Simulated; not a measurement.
# TiW: results and run times by method

The system is a crystal of composition TiW. A run at the r²SCAN level (4 atoms, 14×14×4 k mesh) took 27 s, on 1 thread of an Intel Xeon Platinum 8488C (Sapphire Rapids).

Starting cell: 8 atoms, space group Cmme, edges of 2.744, 2.744 and 17.930 Å, angles of 90°, 90° and 109.4°, 15.91 Å³ per atom. Relaxation of cell and atoms, run with an electronic-structure code. Settings: plane waves to 420 eV with PAW; a 6×6×1 k mesh; no spin polarisation. PBE took 35 s on 1 thread of an Intel Xeon Platinum 8488C (Sapphire Rapids). Result: relaxed volume 16.60 Å³/atom, no gap.

Another cell: 4 atoms, space group Cmme, edges of 2.784, 2.784 and 9.149 Å, angles of 90°, 90° and 111°, 16.55 Å³ per atom. Single point with forces and stress, run with an electronic-structure code. Settings: plane waves to 500 eV with PAW; a 14×14×4 k mesh; no spin polarisation. r²SCAN took 27 s on 1 thread of an Intel Xeon Platinum 8488C (Sapphire Rapids). Result: no gap, pressure −2.3 GPa, largest force 0.126 eV/Å.

The r²SCAN run was launched with `dft run input.yaml --threads 1 --pin off --max-ram 2560MiB --backend cpu --events-out ev --progress --plain --runs-dir out`.

Each time is the wall time of a single run on a shared host, where other jobs can slow it. The times of the program are those of a development build of December 2026. The results hold for the settings shown, and need not be converged.
